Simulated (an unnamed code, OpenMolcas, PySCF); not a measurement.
# Timings for C2H7Al: PBE, CCSD(T) and more

C2H7Al has 10 atoms, and is taken here as neutral and with spin multiplicity 1. A run at the CCSD(T)/def2-TZVPP level (202 basis functions) needed 19 s in the unnamed code, on 4 threads of an Arm Neoverse V2, building on an earlier run.

Neighbour distances: Al–C 1.95 Å, Al–H 1.60 Å, C–H 1.09 to 1.10 Å. Single points, computed with the unnamed code. Settings: no search from other starts. Each one ran with 4 threads of an Arm Neoverse V2.

| Method | Basis | Energy (hartree) | Correlation energy (hartree) | HOMO–LUMO gap (eV) | Wall time | Notes |
| --- | --- | --- | --- | --- | --- | --- |
| BLYP-D4 | def2-TZVP (141 functions) | −322.84886 | – | 4.83 | 0.75 s | started from an earlier run |
| PBE-D4 | def2-TZVP (141 functions) | −322.63159 | – | 4.87 | 0.70 s | started from an earlier run |
| B97M-V | def2-TZVP (141 functions) | −322.83606 | – | 5.37 | 3.0 s | started from an earlier run |
| r²SCAN-D4 | def2-TZVP (141 functions) | −322.80871 | – | 5.50 | 1.5 s | started from an earlier run |
| HF | 6-31G (45 functions) | −321.66285 | – | 12.49 | 0.15 s |  |
| B3LYP-D4 | 6-31G (45 functions) | −322.83954 | – | 6.37 | 0.35 s |  |
| BHLYP-D4 | def2-TZVP (141 functions) | −322.84419 | – | 8.83 | 0.85 s | started from an earlier run |
| ωB97M-V | def2-TZVP (141 functions) | −322.81169 | – | 10.71 | 2.9 s | started from an earlier run |
| B2PLYP | def2-TZVP (141 functions) | −322.68423 | – | – | 1.2 s | 7 frozen orbitals; started from an earlier run |
| MP2 | def2-TZVP (141 functions) | −322.19174 | −0.42673 | – | 0.50 s | 7 frozen orbitals; started from an earlier run |
| RPA@PBE | def2-TZVP (141 functions) | −322.49655 | −0.76168 | – | 1.3 s | 7 frozen orbitals; started from an earlier run |
| CCSD(T) | def2-TZVPP (202 functions) | −322.27312 | −0.50570 | – | 19 s | 7 frozen orbitals; started from an earlier run |

No ratio to PBE-D4/def2-TZVP is drawn for the higher levels, because of different settings or a start from an earlier run.

Neighbour distances: Al–C 1.95 Å, Al–H 1.60 Å, C–H 1.09 to 1.10 Å. Single points, run with PySCF 2.14.0. Settings: density fitting. Each one ran with 1 thread of an Intel Xeon at 2.3 GHz.

| Method | Basis | Energy (hartree) | Correlation energy (hartree) | HOMO–LUMO gap (eV) | Dipole (D) | Notes |
| --- | --- | --- | --- | --- | --- | --- |
| PBE-D4 | def2-TZVPP (202 functions) | −322.63448 | – | 4.90 | 0.70 |  |
| r²SCAN-D4 | def2-TZVPP (202 functions) | −322.81188 | – | 5.53 | 0.71 |  |
| B3LYP-D4 | def2-TZVPP (202 functions) | −322.93523 | – | 6.49 | 0.66 |  |
| B2PLYP | def2-TZVPP (202 functions) | −322.69293 | – | – | – | 7 frozen orbitals |
| MP2 | def2-TZVPP (202 functions) | −322.21405 | −0.44645 | – | – | 7 frozen orbitals |
| CCSD(T) | def2-TZVP (141 functions) | −322.25319 | −0.48803 | – | – | 7 frozen orbitals |

Another geometry was used too. Neighbour distances: Al–C 1.95 Å, Al–H 1.59 Å, C–H 1.09 to 1.10 Å. Single points, computed with OpenMolcas 26.06. Settings: def2-SVPD (120 functions). Each run used 1 thread of an AMD EPYC 7R43 (Zen 3).

| Method | Energy (hartree) | Correlation energy (hartree) | HOMO–LUMO gap (eV) | Dipole (D) | Notes |
| --- | --- | --- | --- | --- | --- |
| PBE | −322.45603 | – | 4.90 | 0.70 | also forces |
| r²SCAN | −322.63709 | – | 5.52 | 0.71 | also forces |
| HF | −321.59850 | – | 12.44 | 0.61 | also forces |
| PBE0 | −322.50253 | – | 6.97 | 0.67 | also forces |
| B2PLYP | −322.50047 | – | – | – | 7 frozen orbitals |
| MP2 | −321.97974 | −0.38124 | – | – | 7 frozen orbitals |
| CCSD(T) | −322.03945 | −0.44095 | – | – | 7 frozen orbitals; Cholesky decomposition |

Neighbour distances at the start: Al–C 1.97 Å, Al–H 1.56 Å, C–H 1.11 Å. Geometry optimisations, computed with the unnamed code.

| Method | Basis | Energy (hartree) | Dipole (D) | Wall time | Hardware |
| --- | --- | --- | --- | --- | --- |
| PBE-D4 | 6-31G* (63 functions) | −322.57120 | 0.79 | 11 s | 1 thread, Arm Neoverse V1 |
| r²SCAN | def2-SVP (81 functions) | −322.63230 | 0.72 | 18 s | 2 threads, Arm Neoverse V2 |
| PBE0-D4 | 6-31G* (63 functions) | −322.61696 | 0.73 | 11 s | 1 thread, Arm Neoverse V1 |

No ratio to PBE-D4/6-31G* is drawn for r²SCAN/def2-SVP or PBE0-D4/6-31G*, because of different hardware or settings or possibly different numbers of steps.

The CCSD(T)/def2-TZVPP run was launched with `dft run in.yaml --threads 4 --pin off --events-out ev --progress --plain --max-ram 3916MiB`.

Each time is the wall time of a single run on a host shared with other jobs, which makes it rough. The unnamed code was a development build of December 2026, and later builds may differ in speed. Unless noted, its times include a search for a lower state from other starts. Results belong to these settings; their convergence is not shown here.
